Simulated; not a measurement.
# ScSiNH5OCl: results and run times by method

ScSiNH5OCl has 10 atoms, and is taken here as neutral and with spin multiplicity 1. A run at the CCSD(T)/def2-TZVPP level (280 basis functions) took 5.8 min, on 4 threads of an Arm Neoverse V1.

Neighbour distances include: Sc–Cl 2.32 Å, Sc–Si 3.51 Å, Sc–O 1.88 Å, Sc–N 1.96 Å. Single points, computed with an electronic-structure code. Each run used 4 threads of an Arm Neoverse V1.

| Method | Basis | Energy (hartree) | Correlation energy (hartree) | HOMO–LUMO gap (eV) | Dipole (D) | Wall time | Notes |
| --- | --- | --- | --- | --- | --- | --- | --- |
| BLYP-D4 | def2-TZVPP (280 functions) | −1643.70141 | – | 3.25 | – | 3.4 s |  |
| revPBE-D4 | def2-TZVPP (280 functions) | −1643.42948 | – | 3.45 | – | 2.9 s |  |
| B97M-V | def2-TZVPP (280 functions) | −1643.28389 | – | 3.79 | – | 14 s |  |
| r²SCAN-D4 | def2-TZVPP (280 functions) | −1643.54937 | – | 3.94 | 2.57 | 7.5 s | also forces |
| HSE06-D4 | def2-TZVPP (280 functions) | −1643.06484 | – | 4.85 | – | 5.5 s |  |
| PBE0-D4 | def2-TZVPP (280 functions) | −1643.09438 | – | 5.63 | – | 5.0 s |  |
| r²SCAN0-D4 | def2-TZVPP (280 functions) | −1643.50566 | – | 6.01 | – | 8.5 s |  |
| B2PLYP | def2-TZVPP (280 functions) | −1643.20433 | – | – | – | 8.5 s | 17 frozen orbitals |
| MP2 | def2-QZVPP (497 functions) | −1641.97378 | −1.16865 | – | – | 25 s | 17 frozen orbitals |
| RPA@PBE | def2-TZVPP (280 functions) | −1642.39731 | −1.73412 | – | – | 8.5 s | 17 frozen orbitals |
| CCSD(T) | def2-TZVPP (280 functions) | −1641.92032 | −1.15752 | – | – | 5.8 min | 17 frozen orbitals |

With matching settings and hardware, B2PLYP/def2-TZVPP took about 2.5 times as long as BLYP-D4/def2-TZVPP, RPA@PBE/def2-TZVPP about 2.5 times and CCSD(T)/def2-TZVPP about 100 times. No ratio to BLYP-D4/def2-TZVPP is drawn for r²SCAN-D4/def2-TZVPP or MP2/def2-QZVPP, since the runs differ in settings.

The CCSD(T)/def2-TZVPP run was launched with `dft run in.yaml --threads 4 --pin off --events-out ev --progress --plain --max-ram 10444MiB`.

Times are wall-clock times, each measured once on a host shared with other jobs, which makes it rough. The program was a development build of December 2026, and later builds may differ in speed. Unless noted, its times include a search for a lower state from other starts. Results belong to these settings; their convergence is not shown here.
